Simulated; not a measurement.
# The cost of calculations on GeSiO4

The system is a crystal of composition GeSiO4. A run at the HSE06 level (12 atoms, 4×4×4 k mesh) needed 54 s, on one NVIDIA H100 GPU and 2 threads of an AMD EPYC 7R13 (Zen 3).

Cell: 12 atoms, space group P2_12_12, edges of 4.628, 4.185 and 5.187 Å, angles of 90°, 8.37 Å³ per atom. Single points with forces, stress and bands on a path, computed with an electronic-structure code. Settings: no spin polarisation. Each run used one NVIDIA H100 GPU and 2 threads of an AMD EPYC 7R13 (Zen 3).
- PBE (plane waves to 420 eV with PAW; 6×6×6 mesh): 4.8 s; gap 3.54 eV, pressure 10.6 GPa, largest force 0.207 eV/Å
- r²SCAN (plane waves to 500 eV with PAW; 6×6×6 mesh): 11 s; gap 4.31 eV, pressure 0.0 GPa, largest force 0.004 eV/Å
- HSE06 (plane waves to 420 eV with PAW; 4×4×4 mesh): 54 s; gap 5.49 eV, pressure −1.7 GPa, largest force 0.074 eV/Å
- PBE0 (plane waves to 420 eV with PAW; 4×4×4 mesh): 44 s; gap 6.24 eV, pressure −1.8 GPa, largest force 0.072 eV/Å

No ratio to PBE is drawn for r²SCAN, HSE06 or PBE0, since the runs differ in settings.

Starting cell: 12 atoms, space group P2_12_12, edges of 4.681, 4.236 and 5.255 Å, angles of 90°, 8.68 Å³ per atom. Relaxation of cell and atoms, computed with an electronic-structure code. Settings: plane waves to 500 eV with PAW; a 6×6×4 k mesh; no spin polarisation. r²SCAN took 9.1 s on one NVIDIA H100 GPU and 2 threads of an AMD EPYC 7R13 (Zen 3). Result: relaxed volume 8.37 Å³/atom, gap 4.31 eV.

Each time is the wall time of a single run on a shared host, where other jobs can slow it. Other jobs may have used the GPU too. The program was a development build of December 2026, and later builds may differ in speed. Gaps are read on the k mesh, which can miss the band edges. The results hold for the settings shown, and need not be converged.
